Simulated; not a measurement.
C3H at 8 levels of theory: results, times and hardware

C3H (SMILES [C]C#C) has 4 atoms, and is taken here as neutral and with spin multiplicity 2. A run at the CCSD(T)/def2-QZVPP level (198 basis functions) took 3.7 min, on 4 threads of an Intel Xeon at 2.5 GHz (Skylake/Cascade Lake). Every run below took under five minutes.

Neighbour distances: C–C 1.24 to 1.33 Å, C–H 1.07 Å. Single points, computed with an electronic-structure code. Settings: unrestricted. Hardware for each run: 4 threads of an Intel Xeon at 2.5 GHz (Skylake/Cascade Lake).

Method     Basis                       Energy (hartree)  Correlation energy (hartree)  Wall time  Notes
LDA        def2-TZVPP                  −113.63205        –                             14 s
PBE-D4     def2-TZVPP                  −114.56893        –                             12 s
r²SCAN-D4  def2-TZVPP                  −114.64755        –                             16 s
B3LYP-D4   def2-TZVPP                  −114.72744        –                             6.0 s
PBE0-D4    def2-SVP (47 functions)     −114.44079        –                             4.3 s
ωB97M-V    def2-TZVPP                  −114.67460        –                             14 s
B2PLYP     def2-TZVPP                  −114.61823        –                             17 s       3 frozen orbitals
CCSD(T)    def2-TZVPP                  −114.45814        −0.43616                      43 s       3 frozen orbitals
CCSD(T)    def2-QZVPP (198 functions)  −114.48562        −0.45932                      3.7 min    3 frozen orbitals

No ratio to PBE-D4/def2-TZVPP is drawn for the higher levels, because of different settings or searches for a lower state. ⟨S²⟩ of the unrestricted determinant reaches 1.17, against 0.75 for a pure spin state. The T1 diagnostic reaches 0.065, so coupled cluster is less dependable here than usual.

The CCSD(T)/def2-QZVPP run was launched with:
    dft run input.yaml --threads 4 --pin off --max-ram 10240MiB --backend cpu --events-out ev --progress --plain --runs-dir out

Each time is the wall time of a single run on a shared host, where other jobs can slow it. The times of the program are those of a development build of December 2026. Unless noted, its times include a search for a lower state from other starts. Results belong to these settings; their convergence is not shown here.
